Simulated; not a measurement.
# The cost of calculations on C3H3O

C3H3O (SMILES [CH]1C=CO1) has 7 atoms, and is taken here as neutral and with spin multiplicity 2. A run at the r²SCAN-D4/def2-SVP level (71 basis functions) needed 3.0 s, on 1 thread of an Arm Neoverse V2. Every run below took under ten seconds.

Neighbour distances: C–O 1.40 Å, C–C 1.39 Å, C–H 1.07 Å. Single points, computed with an electronic-structure code. Settings: unrestricted. Hardware for each run: 1 thread of an Arm Neoverse V2.
- r²SCAN-D4 (def2-SVP, 71 functions; no search from other starts): 3.0 s; energy −190.96358 hartree
- HF (STO-3G, 23 functions): 0.61 s; energy −187.68355 hartree

No ratio is drawn from the two times, since the runs differ in settings. ⟨S²⟩ of the unrestricted determinant reaches 1.08, against 0.75 for a pure spin state.

The r²SCAN-D4/def2-SVP run was launched with `dft run input.yaml --threads 1 --pin off --max-ram 2610MiB --events-out events.jsonl --progress --plain --runs-dir runs`.

Times are wall-clock times, each measured once on a shared host, where other jobs can slow it. The program was a development build of December 2026, and later builds may differ in speed. Unless noted, its times include a search for a lower state from other starts. The results hold for the settings shown, and need not be converged.
